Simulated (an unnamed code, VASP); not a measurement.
# How long does r²SCAN take for Mg?

The system is a crystal of composition Mg. A relaxation of cell and atoms at the r²SCAN level (1 atom, 10×10×10 k mesh) finished in 12 s in the unnamed code, on 1 thread of an Arm Neoverse V2.

Starting cell: 1 atom, space group I4/mmm, edges of 2.575 Å, angles of 108°, 108° and 112.4°, 13.12 Å³ per atom. Relaxation of cell and atoms, computed with the unnamed code. Settings: plane waves to 500 eV with PAW; a 10×10×10 k mesh; no spin polarisation. r²SCAN took 12 s on 1 thread of an Arm Neoverse V2. Result: relaxed volume 22.50 Å³/atom, no gap.

Another cell: 3 atoms, space group I4/mmm, edges of 5.323 Å, angles of 129.4°, 129.4° and 74.3°, 29.23 Å³ per atom. Single point with forces and stress, run with VASP 6.6.1. Settings: plane waves to 520 eV with PAW (Mg); a 7×7×7 k mesh; no spin polarisation; PBEsol. Result: no gap, pressure −1.5 GPa.

The r²SCAN run was launched with `dft run input.yaml --threads 1 --pin off --max-ram 2560MiB --backend cpu --events-out ev --progress --plain --runs-dir out`.

Times are wall-clock times, each measured once on a shared host, where other jobs can slow it. The unnamed code was a development build of December 2026, and later builds may differ in speed. Results belong to these settings; their convergence is not shown here.
